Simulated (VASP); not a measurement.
# The cost of calculations on Hf3TiN3

The system is a crystal of composition Hf3TiN3. A run at the r²SCAN level (7 atoms, 8×8×8 k mesh) needed 9.3 min in VASP, with 1 MPI rank on an AMD EPYC (Zen 5).

Cell: 7 atoms, space group Pm-3m, edges of 4.473 Å, angles of 90°, 12.79 Å³ per atom. Single points, computed with VASP 6.6.1. Settings: an 8×8×8 k mesh; no spin polarisation.

| Method | Basis | Gap (eV) | Pressure (GPa) | Wall time | Hardware | Notes |
| --- | --- | --- | --- | --- | --- | --- |
| PBE | PAW (Hf_pv, N, Ti_sv), 600 eV | none | −1.2 | 5.8 min | 1 MPI rank, Intel Xeon Platinum 8481C (Sapphire Rapids) | also fields on a grid |
| r²SCAN | PAW (Hf_pv, N, Ti_sv), 660 eV | none | −4.1 | 9.3 min | 1 MPI rank, AMD EPYC (Zen 5) |  |

No cost ratio is given, since the runs differ in hardware and settings. The time of r²SCAN includes a first step with PBE, which took 3.2 min. A busy host probably lengthened the run of PBE.

Each step of the r²SCAN run was launched with `mpirun -np 1 vasp_std > vasp.out`.

Each time is the wall time of a single run on a host shared with other jobs, which makes it rough. Results belong to these settings; their convergence is not shown here.
